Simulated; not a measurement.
The cost of calculations on C2H3BZn

C2H3BZn (SMILES C#C[BH][ZnH]) has 7 atoms, and is taken here as neutral and with spin multiplicity 1. A run at the CCSD(T)/def2-TZVPP level (199 basis functions) needed 78 s, on 2 threads of an Arm Neoverse V2. Every run below took under five minutes.

Neighbour distances include: Zn–B 2.08 Å, C–C 1.21 Å, B–C 1.49 Å, Zn–H 1.56 Å. Single points, computed with an electronic-structure code. Each run used 2 threads of an Arm Neoverse V2.

Method     Basis                       Energy (hartree)  Correlation energy (hartree)  HOMO–LUMO gap (eV)  Dipole (D)  Wall time  Notes
LDA        def2-TZVPP (199 functions)  −1878.27482       –                             1.98                –           1.3 s
BLYP-D4    def2-TZVPP (199 functions)  −1882.24903       –                             2.17                –           2.5 s
B97M-V     def2-TZVPP (199 functions)  −1881.85094       –                             2.61                –           9.5 s
r²SCAN-D4  def2-TZVPP (199 functions)  −1882.10814       –                             2.57                1.09        6.0 s      also forces
HSE06-D4   def2-TZVPP (199 functions)  −1881.79643       –                             3.30                –           3.5 s
PBE0-D4    def2-TZVPP (199 functions)  −1881.80482       –                             4.07                –           3.2 s
ωB97X-V    def2-TZVPP (199 functions)  −1881.98715       –                             8.42                –           8.0 s
PBE-QIDH   def2-TZVPP (199 functions)  −1881.53268       –                             –                   –           6.5 s      12 frozen orbitals
MP2        def2-QZVPP (361 functions)  −1880.91257       −0.96630                      –                   –           20 s       12 frozen orbitals
RPA@PBE    def2-TZVPP (199 functions)  −1881.14845       −1.31332                      –                   –           4.9 s      12 frozen orbitals
CCSD(T)    def2-TZVPP (199 functions)  −1880.81949       −0.91848                      –                   –           78 s       12 frozen orbitals

With matching settings and hardware, PBE-QIDH/def2-TZVPP took about 5.0 times as long as LDA/def2-TZVPP, RPA@PBE/def2-TZVPP about 3.8 times and CCSD(T)/def2-TZVPP about 60 times. No ratio to LDA/def2-TZVPP is drawn for r²SCAN-D4/def2-TZVPP or MP2/def2-QZVPP, since the runs differ in settings.

The CCSD(T)/def2-TZVPP run was launched with:
    dft run in.yaml --threads 2 --pin off --events-out ev --progress --plain --max-ram 4352MiB

Times are wall-clock times, each measured once on a shared host, where other jobs can slow it. The times of the program are those of a development build of December 2026. Unless noted, its times include a search for a lower state from other starts. The results hold for the settings shown, and need not be converged.
